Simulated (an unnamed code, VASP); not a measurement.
# MgAl35N36 at 3 levels of theory: results, times and hardware

The system is a supercell of composition MgAl35N36 with a charge of +1 per cell. A run at the HSE06 level (72 atoms, 1×1×1 shifted k mesh) took 2.6 min in the unnamed code, on 8 threads of an Intel Xeon Platinum 8488C (Sapphire Rapids), building on an earlier run.

Cell: 72 atoms, edges of 9.389, 9.389 and 10.035 Å, angles of 90°, 90° and 120°, 10.64 Å³ per atom. Single points with forces, computed with the unnamed code. Settings: a 1×1×1 shifted k mesh; spin-polarised; total moment held. Each run used 8 threads of an Intel Xeon Platinum 8488C (Sapphire Rapids).

| Method | Basis | Gap (eV) | Largest force (eV/Å) | Net moment (μB) | Wall time | Notes |
| --- | --- | --- | --- | --- | --- | --- |
| PBE | PAW (an earlier set), 420 eV | 0.12 | 0.012 | 2.00 | 6.2 s | started from an earlier run |
| r²SCAN | PAW (an earlier set), 500 eV | 0.19 | 0.202 | 2.00 | 21 s |  |
| HSE06 | PAW (an earlier set), 420 eV | 0.73 | 0.643 | 2.00 | 2.6 min | started from an earlier run; also populations, field gradients and analysis of states |

No ratio to PBE is drawn for r²SCAN or HSE06, since the runs differ in settings. From PBE to HSE06 the gap goes from 0.12 to 0.73 eV. At one k point in this cell, the results of HSE06 may be off.

The cell is the same as above. Single points with forces, stress and populations, computed with VASP 6.6.1. Settings: plane waves to 520 eV with PAW (Al, Mg, N); a 1×1×1 shifted k mesh; spin-polarised; total moment held. Each one ran with one NVIDIA H100 GPU and 1 MPI rank on an AMD EPYC 7R13 (Zen 3).

| Method | Largest force (eV/Å) | Net moment (μB) | Notes |
| --- | --- | --- | --- |
| PBE | 0.180 | 2.00 | also fields on a grid |
| r²SCAN | 0.225 | 2.00 |  |

The HSE06 run was launched with `dft run input.yaml --threads 8 --pin off --max-ram 19783MiB --backend cpu --events-out ev --progress --plain --runs-dir out`.

Each time is the wall time of a single run on a host shared with other jobs, which makes it rough. Other jobs may have used the GPU too. The unnamed code was a development build of December 2026, and later builds may differ in speed. With spin, its times can include a search for a lower state. Gaps lie between the cell's highest filled and lowest empty level on the k mesh. The 1×1×1 mesh is coarse, and a denser one would cost more. The results hold for the settings shown, and need not be converged.
